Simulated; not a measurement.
How long does CCSD(T) take for C2H7AlS?

C2H7AlS (SMILES [CH3][AlH][S]C) has 11 atoms, and is taken here as neutral and with spin multiplicity 3, which need not be its ground state. A run at the CCSD(T)/def2-SVP level (99 basis functions) needed 2.2 min, on 1 thread of an Arm Neoverse V1.

Neighbour distances include: Al–S 2.18 Å, C–S 1.82 Å, Al–C 1.95 Å, Al–H 1.58 Å. Single points, computed with an electronic-structure code. Settings: def2-SVP (99 functions); unrestricted. Each one ran with 1 thread of an Arm Neoverse V1.

Method   Energy (hartree)  Correlation energy (hartree)  Wall time  Notes
PBE      −720.22097        –                             35 s
SVWN5    −717.45024        –                             15 s
r²SCAN   −720.54437        –                             81 s
HF       −718.87364        –                             20 s
B3LYP    −720.68513        –                             57 s
PBE0     −720.29135        –                             96 s
MP2      −719.34024        −0.46660                      23 s       12 frozen orbitals
CCSD(T)  −719.41856        −0.54492                      2.2 min    12 frozen orbitals

No ratio to PBE is drawn for the higher levels, because of different settings or searches for a lower state. MP2 gives 86 % of the correlation energy of CCSD(T).

The CCSD(T) run was launched with:
    dft run input.yaml --threads 1 --pin off --max-ram 2610MiB --events-out events.jsonl --progress --plain --runs-dir runs

Times are wall-clock times, each measured once on a shared host, where other jobs can slow it. The program was a development build of December 2026, and later builds may differ in speed. Unless noted, its times include a search for a lower state from other starts. The results hold for the settings shown, and need not be converged.
